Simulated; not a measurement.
# C3NiO3 at 2 levels of theory: results, times and hardware

C3NiO3 has 7 atoms, and is taken here as neutral and with spin multiplicity 1. A run at the r²SCAN-D4/def2-SVP level (115 basis functions) took 2.6 s, on 2 threads of an Intel Xeon 6975P-C (Granite Rapids). Every run below took under ten seconds.

Neighbour distances: Ni–O 1.71 Å, Ni–C 1.74 to 1.94 Å, C–O 1.14 to 1.26 Å, C–C 1.32 Å. Single points, computed with an electronic-structure code. Hardware for each run: 2 threads of an Intel Xeon 6975P-C (Granite Rapids).
- r²SCAN-D4 (def2-SVP, 115 functions; no search from other starts): 2.6 s; energy −1847.62459 hartree, HOMO–LUMO gap 0.63 eV
- HF (STO-3G, 48 functions): 1.2 s; energy −1823.57801 hartree

No cost ratio is given, since the runs differ in settings.

The r²SCAN-D4/def2-SVP run was launched with `dft run input.yaml --threads 2 --pin off --max-ram 5220MiB --events-out events.jsonl --progress --plain --runs-dir runs`.

Times are wall-clock times, each measured once on a shared host, where other jobs can slow it. The program was a development build of December 2026, and later builds may differ in speed. Unless noted, its times include a search for a lower state from other starts. Results belong to these settings; their convergence is not shown here.
